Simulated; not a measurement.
# How long does HSE06 take for B32SbN31?

The system is a supercell of composition B32SbN31 with a charge of −1 per cell. A run at the HSE06 level (64 atoms, 1×1×1 shifted k mesh) finished in 37 s, on one NVIDIA H100 GPU and 2 threads of an AMD EPYC 7R13 (Zen 3). Every run below took under a minute.

Cell: 64 atoms, edges of 7.212 Å, angles of 90°, 5.86 Å³ per atom. Single points with forces, populations and analysis of states, run with an electronic-structure code. Settings: a 1×1×1 shifted k mesh; spin-polarised; symmetry off. Hardware for each run: one NVIDIA H100 GPU and 2 threads of an AMD EPYC 7R13 (Zen 3).

| Method | Basis | Gap (eV) | Largest force (eV/Å) | Net moment (μB) | Wall time |
| --- | --- | --- | --- | --- | --- |
| LDA | PAW, 420 eV | 0.12 | 0.101 | 1.00 | 7.7 s |
| PBE | PAW, 420 eV | 0.24 | 0.041 | 1.00 | 8.7 s |
| r²SCAN | PAW, 500 eV | 0.30 | 0.391 | 1.00 | 11 s |
| HSE06 | PAW, 420 eV | 0.72 | 0.266 | 1.00 | 37 s |

No ratio to PBE is drawn for r²SCAN or HSE06, because of different settings or searches for a lower state. The gap is 0.48 eV wider with HSE06 than with PBE. At one k point in this cell, the results of HSE06 may be off.

The HSE06 run was launched with `dft run in.yaml --threads 2 --pin off --max-ram 20900MiB --runs-dir r --events-out ev --progress --plain --backend cuda --devices 0, --max-vram 18GiB`.

Each time is the wall time of a single run on a shared host, where other jobs can slow it. Other jobs may have used the GPU too. The times of the program are those of a development build of December 2026. With spin, its times can include a search for a lower state. Gaps lie between the cell's highest filled and lowest empty level on the k mesh. The 1×1×1 mesh is coarse, and a denser one would cost more. Results belong to these settings; their convergence is not shown here.
